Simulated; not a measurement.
# TiIn31O48 at 2 levels of theory: results, times and hardware

The system is a supercell of composition TiIn31O48 with a charge of +1 per cell. A run at the HSE06 level (80 atoms, 1×1×1 shifted k mesh) took 46 s, on one NVIDIA H100 GPU and 4 threads of an AMD EPYC 7R13 (Zen 3).

Cell: 80 atoms, edges of 10.161 Å, angles of 90°, 13.12 Å³ per atom. Single points with forces, populations and analysis of states, computed with an electronic-structure code. Settings: a 1×1×1 shifted k mesh; no spin polarisation; symmetry off. Each one ran with one NVIDIA H100 GPU and 4 threads of an AMD EPYC 7R13 (Zen 3).

| Method | Basis | Gap (eV) | Largest force (eV/Å) | Wall time |
| --- | --- | --- | --- | --- |
| r²SCAN | PAW, 500 eV | 2.69 | 0.133 | 7.7 s |
| HSE06 | PAW, 420 eV | 3.65 | 0.101 | 46 s |

No ratio is drawn from the two times, since the runs differ in settings.

The HSE06 run was launched with `dft run in.yaml --threads 4 --pin off --max-ram 42750MiB --runs-dir r --events-out ev --progress --plain --backend cuda --devices 0, --max-vram 37GiB`.

Each time is the wall time of a single run on a host shared with other jobs, which makes it rough. Other jobs may have used the GPU too. The times of the program are those of a development build of December 2026. Gaps lie between the cell's highest filled and lowest empty level on the k mesh. Results belong to these settings; their convergence is not shown here.
